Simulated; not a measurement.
# What PBE and CCSD(T) cost for CH3LiNTe

CH3LiNTe (SMILES [Li][CH+][Te]N) has 7 atoms, and is taken here with a charge of +1 and with spin multiplicity 1. A run at the CCSD(T)/def2-TZVPP level (173 basis functions) took 60 s, on 2 threads of an Arm Neoverse V2.

Neighbour distances include: N–Te 1.98 Å, C–Te 1.92 Å, Li–C 2.02 Å, N–H 1.01 Å. Single points, computed with an electronic-structure code. Settings: def2-TZVPP (173 functions); core potential. Hardware for each run: 2 threads of an Arm Neoverse V2.

| Method | Energy (hartree) | Correlation energy (hartree) | HOMO–LUMO gap (eV) | Wall time | Notes |
| --- | --- | --- | --- | --- | --- |
| PBE-D4 | −369.83066 | – | – | 1.8 s |  |
| r²SCAN-D4 | −370.01649 | – | – | 3.6 s |  |
| B3LYP-D4 | −370.07314 | – | – | 2.2 s |  |
| PBE0-D4 | −369.84811 | – | 4.37 | 2.3 s |  |
| ωB97M-V | −369.88715 | – | – | 8.0 s |  |
| CCSD(T) | −369.18437 | −0.90242 | – | 60 s | 6 frozen orbitals |

At the same numerical settings on the same kind of machine, r²SCAN-D4 took about 2.0 times as long as PBE-D4, ωB97M-V about 4.5 times and CCSD(T) about 33 times.

The CCSD(T) run was launched with `dft run in.yaml --threads 2 --pin off --events-out ev --progress --plain --max-ram 4352MiB`.

Each time is the wall time of a single run on a host shared with other jobs, which makes it rough. The program was a development build of December 2026, and later builds may differ in speed. Unless noted, its times include a search for a lower state from other starts. The results hold for the settings shown, and need not be converged.
